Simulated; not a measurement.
BSi2F at 2 levels of theory: results, times and hardware

BSi2F (SMILES B#[Si][Si]F) has 4 atoms, and is taken here as neutral and with spin multiplicity 1. A run at the r²SCAN-D4/def2-SVP level (64 basis functions) took 1.7 s, on 1 thread of an Intel Xeon Platinum 8259CL (Cascade Lake).

Neighbour distances: Si–Si 2.21 Å, Si–F 1.68 Å, B–Si 1.80 Å. Single points, run with an electronic-structure code. Each run used 1 thread of an Intel Xeon Platinum 8259CL (Cascade Lake).

Method     Basis                    Energy (hartree)  HOMO–LUMO gap (eV)  Wall time  Notes
r²SCAN-D4  def2-SVP (64 functions)  −703.07184        0.22                1.7 s      no search from other starts
HF         STO-3G (28 functions)    −693.27455        –                   0.36 s

No ratio is drawn from the two times, since the runs differ in settings.

The r²SCAN-D4/def2-SVP run was launched with:
    dft run input.yaml --threads 1 --pin off --max-ram 2610MiB --events-out events.jsonl --progress --plain --runs-dir runs

Times are wall-clock times, each measured once on a host shared with other jobs, which makes it rough. The times of the program are those of a development build of December 2026. Unless noted, its times include a search for a lower state from other starts. The results hold for the settings shown, and need not be converged.
